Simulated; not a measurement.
# The cost of calculations on ScZr31O63

The system is a supercell of composition ScZr31O63 with a charge of +1 per cell. A run at the HSE06 level (95 atoms, 1×1×1 k mesh) took 64 s, on 8 threads of an AMD EPYC 9R45 (Zen 5), building on an earlier run.

Cell: 95 atoms, edges of 10.241, 10.241 and 10.568 Å, angles of 90°, 11.67 Å³ per atom. Single points with forces, run with an electronic-structure code. Settings: no spin polarisation. Hardware for each run: 8 threads of an AMD EPYC 9R45 (Zen 5).
- PBE (plane waves to 420 eV with PAW (an earlier set); 2×2×2 shifted mesh; started from an earlier run; also populations and analysis of states): 34 s; gap 4.10 eV, largest force 0.062 eV/Å
- r²SCAN (plane waves to 500 eV with PAW (an earlier set); 1×1×1 mesh): 7.7 s; gap 4.38 eV, largest force 0.091 eV/Å
- HSE06 (plane waves to 420 eV with PAW (an earlier set); 1×1×1 mesh; started from an earlier run; also populations and analysis of states): 64 s; gap 5.49 eV, largest force 0.249 eV/Å

No ratio to PBE is drawn for r²SCAN or HSE06, since the runs differ in settings.

The HSE06 run was launched with `dft run input.yaml --threads 8 --pin off --max-ram 19783MiB --backend cpu --events-out ev --progress --plain --runs-dir out`.

Each time is the wall time of a single run on a shared host, where other jobs can slow it. The times of the program are those of a development build of December 2026. Gaps lie between the cell's highest filled and lowest empty level on the k mesh. The results hold for the settings shown, and need not be converged.
